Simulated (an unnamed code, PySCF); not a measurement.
C3H3Na: results and run times by method

C3H3Na has 7 atoms, and is taken here as neutral and with spin multiplicity 1.

Neighbour distances: Na–C 2.34 to 2.80 Å, C–C 1.29 to 1.35 Å, C–H 1.09 to 1.10 Å. Single points, computed with PySCF 2.14.0 (with in-house routines). Settings: ma-def2-TZVP (159 functions); density fitting. Each run used 1 thread of an Arm Neoverse N1.

Method        Energy (hartree)  HOMO–LUMO gap (eV)  Dipole (D)  Wall time
BLYP-D3(BJ)   −278.34785        1.69                6.16        12 s
BP86-D3(BJ)   −278.39688        2.23                6.29        12 s
M06-L         −278.36496        2.25                6.63        23 s
HF            −277.16168        6.83                6.42        1.6 s
B3LYP-D3(BJ)  −278.40994        2.96                6.27        5.3 s
BHandHLYP     −278.29493        4.61                6.34        5.1 s
PBE0-D3(BJ)   −278.13652        3.42                6.32        5.3 s

On like hardware and at like settings, PBE0-D3(BJ) took about 0.44 times as long as BLYP-D3(BJ). A ratio under one can come from fewer iterations or a quieter host. No ratio to BLYP-D3(BJ) is drawn for M06-L, since the runs differ in settings.

Another geometry was used too. Neighbour distances: Na–C 2.34 to 2.74 Å, C–C 1.29 to 1.35 Å, C–H 1.09 Å. Single points, run with the unnamed code. Each one ran with 1 thread of an Intel Xeon Platinum 8488C (Sapphire Rapids).

Method   Basis                       Energy (hartree)  Correlation energy (hartree)  HOMO–LUMO gap (eV)  Dipole (D)  Notes
PBE0     def2-TZVPD (173 functions)  −278.13317        –                             3.49                6.15        also forces
CCSD(T)  def2-TZVP (143 functions)   −277.86057        −0.69883                      –                   –           4 frozen orbitals

The CCSD(T)/def2-TZVP run was launched with:
    dft run input.yaml --threads 1 --pin off --max-ram 2610MiB --events-out events.jsonl --progress --plain --runs-dir runs

Times are wall-clock times, each measured once on a host shared with other jobs, which makes it rough. The unnamed code was a development build of December 2026. Results belong to these settings; their convergence is not shown here.
